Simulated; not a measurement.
# How long does CCSD(T) take for CH2FOSi?

CH2FOSi (SMILES C=[Si]([O-])F) has 6 atoms, and is taken here with a charge of −1 and with spin multiplicity 1. A run at the CCSD(T)/def2-SVPD level (106 basis functions) finished in 7.8 s, on 2 threads of an Arm Neoverse V1. Every run below took under ten seconds.

Neighbour distances: Si–F 1.68 Å, Si–O 1.57 Å, Si–C 1.73 Å, C–H 1.09 Å. Single points, run with an electronic-structure code. Each one ran with 2 threads of an Arm Neoverse V1.

| Method | Basis | Energy (hartree) | Correlation energy (hartree) | HOMO–LUMO gap (eV) | Wall time | Notes |
| --- | --- | --- | --- | --- | --- | --- |
| PBE0 | def2-TZVPD (178 functions) | −503.73903 | – | 4.53 | 3.3 s | also forces |
| MP2 | def2-TZVPPD (199 functions) | −503.24636 | −0.79250 | – | 3.3 s | 8 frozen orbitals |
| CCSD(T) | def2-SVPD (106 functions) | −502.77606 | −0.68525 | – | 7.8 s | 8 frozen orbitals |

No ratio to PBE0/def2-TZVPD is drawn for MP2/def2-TZVPPD or CCSD(T)/def2-SVPD, since the runs differ in settings.

Another geometry was used too. Neighbour distances: Si–F 1.68 Å, Si–O 1.53 Å, Si–C 1.77 Å, C–H 1.08 to 1.09 Å. Single point, run with an electronic-structure code. Settings: def2-SVPD (106 functions); no search from other starts. r²SCAN-D4 took 1.5 s on 2 threads of an Arm Neoverse V1. Result: energy −503.60184 hartree.

The CCSD(T)/def2-SVPD run was launched with `dft run input.yaml --threads 2 --pin off --max-ram 4350MiB --events-out events.jsonl --progress --plain --runs-dir runs`.

Each time is the wall time of a single run on a shared host, where other jobs can slow it. The times of the program are those of a development build of December 2026. Unless noted, its times include a search for a lower state from other starts. The results hold for the settings shown, and need not be converged.
